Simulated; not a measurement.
# CH5Bi at 4 levels of theory: results, times and hardware

CH5Bi has 7 atoms, and is taken here as neutral and with spin multiplicity 3, which need not be its ground state. A run at the CCSD/def2-SVPD level (92 basis functions) took 26 s, on 4 threads of an Intel Xeon at 2.5 GHz. Every run below took under a minute.

Neighbour distances: C–Bi 2.29 Å, Bi–H 1.81 Å, C–H 1.09 to 1.10 Å. Single points, computed with an electronic-structure code. Settings: def2-TZVP (111 functions); unrestricted; no search from other starts; core potential. Each one ran with 4 threads of an Intel Xeon at 2.5 GHz.
- PBE-D4 (started from an earlier run): 5.5 s; energy −255.52884 hartree
- r²SCAN-D4 (started from an earlier run): 6.0 s; energy −255.63370 hartree
- PBE0-D4: 5.5 s; energy −255.50996 hartree

No ratio to PBE-D4 is drawn for r²SCAN-D4 or PBE0-D4, because of different settings or a start from an earlier run.

Another geometry was used too. Neighbour distances: C–Bi 2.19 Å, Bi–H 1.74 Å, C–H 1.05 Å. The geometry need not be a minimum. Single point, computed with an electronic-structure code. Settings: def2-SVPD (92 functions); unrestricted; no search from other starts; core potential. CCSD (5 frozen orbitals) took 26 s on 4 threads of an Intel Xeon at 2.5 GHz. Result: energy −254.39941 hartree, correlation energy −0.31999 hartree.

The CCSD/def2-SVPD run was launched with `dft run in.yaml --threads 4 --pin off --events-out ev --progress --plain --max-ram 3916MiB`.

Each time is the wall time of a single run on a shared host, where other jobs can slow it. The program was a development build of December 2026, and later builds may differ in speed. The results hold for the settings shown, and need not be converged.
